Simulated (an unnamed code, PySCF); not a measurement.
# The cost of calculations on C3H11PSi2

C3H11PSi2 (SMILES CC1C([SiH3])P1[SiH3]) has 17 atoms, and is taken here as neutral and with spin multiplicity 1. An NMR calculation at the PBE0/pcSseg-1 level (178 basis functions) finished in PySCF.

Neighbour distances include: Si–P 2.24 Å, C–P 1.86 Å, Si–C 1.89 Å, C–C 1.50 to 1.51 Å. Single points, computed with the unnamed code. Each one ran with 4 threads of an Arm Neoverse V1.
- r²SCAN-D4 (def2-SVP, 151 functions; no search from other starts): 2.4 s; energy −1040.71926 hartree
- HF (STO-3G, 53 functions): 0.24 s; energy −1026.74262 hartree

No cost ratio is given, since the runs differ in settings.

Another geometry was used too. Neighbour distances include: Si–P 2.27 Å, C–P 1.88 Å, Si–C 1.87 Å, C–C 1.50 to 1.51 Å. NMR calculation, computed with PySCF 2.14.0 (with in-house routines). Settings: pcSseg-1 (178 functions); density fitting; continuum solvent, chloroform; PBE0. Result: mean C shielding 162.2 ppm, mean H shielding 28.49 ppm, HOMO–LUMO gap 6.80 eV.

The r²SCAN-D4/def2-SVP run was launched with `dft run input.yaml --threads 4 --pin off --max-ram 7830MiB --events-out events.jsonl --progress --plain --runs-dir runs`.

Each time is the wall time of a single run on a host shared with other jobs, which makes it rough. The unnamed code was a development build of December 2026, and later builds may differ in speed. Unless noted, its times include a search for a lower state from other starts. Results belong to these settings; their convergence is not shown here.
